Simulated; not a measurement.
# Timings for Cd10H28Te10: PBE, PBE0 and more

Cd10H28Te10 has 48 atoms, and is taken here as neutral and with spin multiplicity 1. A run at the PBE0-D4/def2-TZVP level (1068 basis functions) needed 20 s, on one NVIDIA H100 GPU and 11 threads of an AMD EPYC 7R13 (Zen 3). Every run below took under a minute.

Neighbour distances include: Cd–Te 2.80 to 3.52 Å, Cd–Cd 3.17 to 3.48 Å, Te–H 1.68 to 1.70 Å, Cd–H 1.68 to 2.03 Å. No bond of normal length joins Cd10H22Te10, H2, H2 and H2, which come within 2.83 Å. Single points, run with an electronic-structure code. Settings: no search from other starts; density fitting; core potential. Each one ran with one NVIDIA H100 GPU and 11 threads of an AMD EPYC 7R13 (Zen 3).

| Method | Basis | Energy (hartree) | HOMO–LUMO gap (eV) | Wall time | Notes |
| --- | --- | --- | --- | --- | --- |
| PBE-D4 | def2-SVP (710 functions) | −4374.42274 | 3.09 | 6.5 s | started from an earlier run |
| r²SCAN-D4 | def2-TZVP (1068 functions) | −4376.63111 | 3.45 | 11 s | started from an earlier run |
| PBE0-D4 | def2-SVP (710 functions) | −4374.56141 | 4.69 | 7.0 s | started from an earlier run |
| PBE0-D4 | def2-TZVP (1068 functions) | −4375.08295 | 4.66 | 20 s |  |

No ratio to PBE-D4/def2-SVP is drawn for r²SCAN-D4/def2-TZVP, PBE0-D4/def2-SVP or PBE0-D4/def2-TZVP, because of different settings or a start from an earlier run.

The PBE0-D4/def2-TZVP run was launched with `dft run in.yaml --threads 11 --pin off --events-out ev --progress --plain --max-ram 174080MiB --backend cuda --devices 0, --max-vram 75GiB`.

Each time is the wall time of a single run on a shared host, where other jobs can slow it. The times of the program are those of a development build of December 2026. The results hold for the settings shown, and need not be converged.
